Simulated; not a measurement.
# The cost of calculations on C3H4O

C3H4O (SMILES OC1=CC1) has 8 atoms, and is taken here as neutral and with spin multiplicity 1. A run at the CCSD(T)/def2-TZVPP level (180 basis functions) finished in 33 s, on 2 threads of an Arm Neoverse V2. Every run below took under a minute.

Neighbour distances: C–O 1.33 Å, C–C 1.29 to 1.53 Å, O–H 0.96 Å, C–H 1.07 to 1.09 Å. Single points, run with an electronic-structure code. Each one ran with 2 threads of an Arm Neoverse V2.

| Method | Basis | Energy (hartree) | Correlation energy (hartree) | HOMO–LUMO gap (eV) | Dipole (D) | Wall time | Notes |
| --- | --- | --- | --- | --- | --- | --- | --- |
| BLYP-D4 | def2-TZVPP (180 functions) | −191.86995 | – | 5.06 | – | 1.4 s |  |
| revPBE-D4 | def2-TZVPP (180 functions) | −191.88716 | – | 5.25 | – | 1.4 s |  |
| B97M-V | def2-TZVPP (180 functions) | −191.90309 | – | 5.81 | – | 6.0 s |  |
| r²SCAN-D4 | def2-TZVPP (180 functions) | −191.81448 | – | 5.84 | 1.34 | 3.2 s | also forces |
| HSE06-D4 | def2-TZVPP (180 functions) | −191.69476 | – | 6.59 | – | 1.9 s |  |
| PBE0-D4 | def2-TZVPP (180 functions) | −191.70523 | – | 7.36 | – | 1.8 s |  |
| r²SCANh-D4 | def2-TZVPP (180 functions) | −191.80413 | – | 6.67 | – | 3.0 s |  |
| B2PLYP | def2-TZVPP (180 functions) | −191.76590 | – | – | – | 2.9 s | 4 frozen orbitals |
| MP2 | def2-QZVPP (348 functions) | −191.53920 | −0.76827 | – | – | 11 s | 4 frozen orbitals |
| RPA@PBE | def2-TZVPP (180 functions) | −191.85769 | −1.13420 | – | – | 3.0 s | 4 frozen orbitals |
| CCSD(T) | def2-TZVPP (180 functions) | −191.53217 | −0.76984 | – | – | 33 s | 4 frozen orbitals |

On like hardware and at like settings, B2PLYP/def2-TZVPP took about 2.1 times as long as BLYP-D4/def2-TZVPP, RPA@PBE/def2-TZVPP about 2.2 times and CCSD(T)/def2-TZVPP about 24 times. No ratio to BLYP-D4/def2-TZVPP is drawn for r²SCAN-D4/def2-TZVPP or MP2/def2-QZVPP, since the runs differ in settings.

The CCSD(T)/def2-TZVPP run was launched with `dft run in.yaml --threads 2 --pin off --events-out ev --progress --plain --max-ram 4352MiB`.

Each time is the wall time of a single run on a host shared with other jobs, which makes it rough. The program was a development build of December 2026, and later builds may differ in speed. Unless noted, its times include a search for a lower state from other starts. Results belong to these settings; their convergence is not shown here.
